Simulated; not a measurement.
Ge20H4: results and run times by method

The system is a slab of composition Ge20H4. A run at the HSE06 level (24 atoms, 4×6×1 k mesh) needed 6.4 min, on 8 threads of an Intel Xeon 6975P-C (Granite Rapids). Every run below took under ten minutes.

Cell: 24 atoms, edges of 8.148, 4.074 and 29.902 Å, angles of 90°. Single points with fields on a grid, computed with an electronic-structure code. Settings: a 4×6×1 k mesh. Each one ran with 8 threads of an Intel Xeon 6975P-C (Granite Rapids).

Method   Basis                           Gap (eV)  Wall time  Notes
PBE+SOC  fully relativistic PAW, 420 eV  0.59      4.0 min    noncollinear spin; also forces
HSE06    PAW (an earlier set), 420 eV    1.21      6.4 min    no spin polarisation

No cost ratio is given, since the runs differ in settings.

Another structure of this composition, at the start: 24 atoms, edges of 7.995, 3.998 and 29.659 Å, angles of 90°. Relaxation of the atoms, computed with an electronic-structure code. Further output: fields on a grid. Settings: plane waves to 500 eV with PAW (an earlier set); a 4×8×1 k mesh; no spin polarisation. r²SCAN+rVV10 took 5.5 min on 4 threads of an Intel Xeon 6975P-C (Granite Rapids). Result: gap 1.00 eV.

The HSE06 run was launched with:
    dft run input.yaml --threads 8 --pin off --max-ram 22528MiB --backend cpu --events-out ev --progress --plain --runs-dir out

Times are wall-clock times, each measured once on a shared host, where other jobs can slow it. The program was a development build of December 2026, and later builds may differ in speed. With spin, its times can include a search for a lower state. Gaps lie between the cell's highest filled and lowest empty level on the k mesh. The results hold for the settings shown, and need not be converged.
